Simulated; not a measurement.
# What PBE and HSE06 cost for Zr31GaO63

The system is a supercell of composition Zr31GaO63. A run at the HSE06 level (95 atoms, 1×1×1 k mesh) needed 5.3 min, on 8 threads of an Intel Xeon Platinum 8259CL (Cascade Lake). Every run below took under ten minutes.

Cell: 95 atoms, edges of 10.379, 10.483 and 10.758 Å, angles of 90°, 99.7° and 90°, 12.15 Å³ per atom. Single points with forces, computed with an electronic-structure code. Settings: spin-polarised; total moment held. Each one ran with 8 threads of an Intel Xeon Platinum 8259CL (Cascade Lake).

| Method | Basis | k mesh | Gap (eV) | Largest force (eV/Å) | Net moment (μB) | Wall time |
| --- | --- | --- | --- | --- | --- | --- |
| PBE | PAW (an earlier set), 420 eV | 1×1×1 shifted | 1.06 | 0.030 | 1.00 | 38 s |
| r²SCAN | PAW (an earlier set), 500 eV | 1×1×1 | 1.38 | 0.188 | 1.00 | 41 s |
| HSE06 | PAW (an earlier set), 420 eV | 1×1×1 | 1.96 | 0.285 | 1.00 | 5.3 min |

No ratio to PBE is drawn for r²SCAN or HSE06, since the runs differ in settings.

The HSE06 run was launched with `dft run input.yaml --threads 8 --pin off --max-ram 19783MiB --backend cpu --events-out ev --progress --plain --runs-dir out`.

Each time is the wall time of a single run on a shared host, where other jobs can slow it. The times of the program are those of a development build of December 2026. With spin, its times can include a search for a lower state. Gaps lie between the cell's highest filled and lowest empty level on the k mesh. Results belong to these settings; their convergence is not shown here.
